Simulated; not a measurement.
In2Sn2: results and run times by method

In2Sn2 has 4 atoms, and is taken here with a charge of −1 and with spin multiplicity 4, which need not be its ground state. A run at the CCSD(T)/def2-SVPD level (128 basis functions) needed 67 s, on 4 threads of an Arm Neoverse V2, building on an earlier run. Every run below took under five minutes.

Neighbour distances: In–Sn 2.98 Å. Single points, computed with an electronic-structure code. Settings: unrestricted; no search from other starts; core potential; started from an earlier run. Hardware for each run: 4 threads of an Arm Neoverse V2.

Method     Basis                       Energy (hartree)  Correlation energy (hartree)  Wall time  Notes
PBE-D4     def2-TZVPD (224 functions)  −809.04217        –                             50 s
r²SCAN-D4  def2-TZVPD (224 functions)  −809.32560        –                             42 s
PBE0-D4    def2-TZVPD (224 functions)  −809.04023        –                             33 s
B2PLYP     def2-TZVPD (224 functions)  −808.17686        –                             38 s       16 frozen orbitals
MP2        def2-TZVPD (224 functions)  −806.41025        −1.16810                      35 s       16 frozen orbitals
CCSD(T)    def2-SVPD (128 functions)   −805.63232        −0.40818                      67 s       16 frozen orbitals

No ratio to PBE-D4/def2-TZVPD is drawn for the higher levels, because of different settings or a start from an earlier run. ⟨S²⟩ of the unrestricted determinant reaches 4.10, against 3.75 for a pure spin state. The T1 diagnostic reaches 0.046, so coupled cluster is less dependable here than usual.

The CCSD(T)/def2-SVPD run was launched with:
    dft run in.yaml --threads 4 --pin off --events-out ev --progress --plain --max-ram 4787MiB

Each time is the wall time of a single run on a host shared with other jobs, which makes it rough. The times of the program are those of a development build of December 2026. Results belong to these settings; their convergence is not shown here.
